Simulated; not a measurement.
# Timings for C5H7B: r²SCAN, CCSD(T) and more

C5H7B (SMILES CB1C=CC=C1) has 13 atoms, and is taken here as neutral and with spin multiplicity 1. A run at the CCSD(T)/def2-SVP level (119 basis functions) finished in 6.9 s, on 2 threads of an Intel Xeon 6975P-C (Granite Rapids). Every run below took under ten seconds.

Neighbour distances: C–C 1.34 to 1.51 Å, B–C 1.56 to 1.59 Å, C–H 1.09 to 1.11 Å. Single points, run with an electronic-structure code. Each one ran with 2 threads of an Intel Xeon 6975P-C (Granite Rapids).

| Method | Basis | Energy (hartree) | Correlation energy (hartree) | Wall time | Notes |
| --- | --- | --- | --- | --- | --- |
| MP2 | def2-TZVPP (284 functions) | −219.03191 | −0.89340 | 6.3 s | 6 frozen orbitals |
| CCSD(T) | def2-SVP (119 functions) | −218.72737 | −0.82525 | 6.9 s | 6 frozen orbitals |

No ratio is drawn from the two times, since the runs differ in settings.

Another geometry was used too. Neighbour distances: C–C 1.34 to 1.48 Å, B–C 1.56 to 1.58 Å, C–H 1.08 to 1.09 Å. Single point, run with an electronic-structure code. Settings: def2-SVP (119 functions); no search from other starts. r²SCAN-D4 took 1.0 s on 2 threads of an Intel Xeon 6975P-C (Granite Rapids). Result: energy −219.24439 hartree, HOMO–LUMO gap 2.19 eV.

The CCSD(T)/def2-SVP run was launched with `dft run input.yaml --threads 2 --pin off --max-ram 5220MiB --events-out events.jsonl --progress --plain --runs-dir runs`.

Each time is the wall time of a single run on a shared host, where other jobs can slow it. The program was a development build of December 2026, and later builds may differ in speed. Unless noted, its times include a search for a lower state from other starts. Results belong to these settings; their convergence is not shown here.
